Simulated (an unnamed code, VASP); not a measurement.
# Timings for Ca5Mg: PBE and more

The system is a crystal of composition Ca5Mg.

Cell: 6 atoms, space group P-6m2, edges of 3.885, 3.885 and 18.425 Å, angles of 90°, 90° and 120°, 40.13 Å³ per atom. Single points with forces, stress, Bader charges and fields on a grid, computed with the unnamed code. Settings: plane waves to 420 eV with PAW; a 12×12×2 k mesh; no spin polarisation. Hardware for each run: 2 threads of an Intel Xeon at 2.5 GHz (Skylake/Cascade Lake).
- LDA: 43 s; no gap, pressure −2.0 GPa, largest force 0.012 eV/Å
- PBE: 64 s; no gap, pressure −0.3 GPa, largest force 0.033 eV/Å

Another cell: 6 atoms, space group P-6m2, edges of 3.872, 3.872 and 18.364 Å, angles of 90°, 90° and 120°, 39.73 Å³ per atom. Single point with forces and stress, computed with VASP 6.6.1. Settings: plane waves to 660 eV with PAW (Ca_sv, Mg); a 12×12×2 k mesh; no spin polarisation; r²SCAN with 1 MPI rank on an Intel Xeon. Result: no gap, pressure 0.2 GPa, largest force 0.021 eV/Å.

r²SCAN includes a first step with PBE.

Each step of the r²SCAN run was launched with `mpirun -np 1 vasp_std > vasp.out`.

Times are wall-clock times, each measured once on a shared host, where other jobs can slow it. The times of the unnamed code are those of a development build of December 2026. The results hold for the settings shown, and need not be converged.
